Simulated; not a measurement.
# What HF and r²SCAN cost for C4H10OSi

C4H10OSi (SMILES O[SiH2]CC1CC1) has 16 atoms, and is taken here as neutral and with spin multiplicity 1. A run at the r²SCAN-D4/def2-SVP level (138 basis functions) finished in 3.3 s, on 4 threads of an Arm Neoverse N1. Every run below took under ten seconds.

Neighbour distances include: Si–O 1.63 Å, Si–C 1.91 Å, C–C 1.50 to 1.51 Å, Si–H 1.46 to 1.47 Å. Single points, computed with an electronic-structure code. Each run used 4 threads of an Arm Neoverse N1.

| Method | Basis | Energy (hartree) | Wall time | Notes |
| --- | --- | --- | --- | --- |
| r²SCAN-D4 | def2-SVP (138 functions) | −522.74090 | 3.3 s | no search from other starts |
| HF | STO-3G (44 functions) | −514.87997 | 0.24 s |  |

No cost ratio is given, since the runs differ in settings.

The r²SCAN-D4/def2-SVP run was launched with `dft run input.yaml --threads 4 --pin off --max-ram 7830MiB --events-out events.jsonl --progress --plain --runs-dir runs`.

Each time is the wall time of a single run on a shared host, where other jobs can slow it. The times of the program are those of a development build of December 2026. Unless noted, its times include a search for a lower state from other starts. Results belong to these settings; their convergence is not shown here.
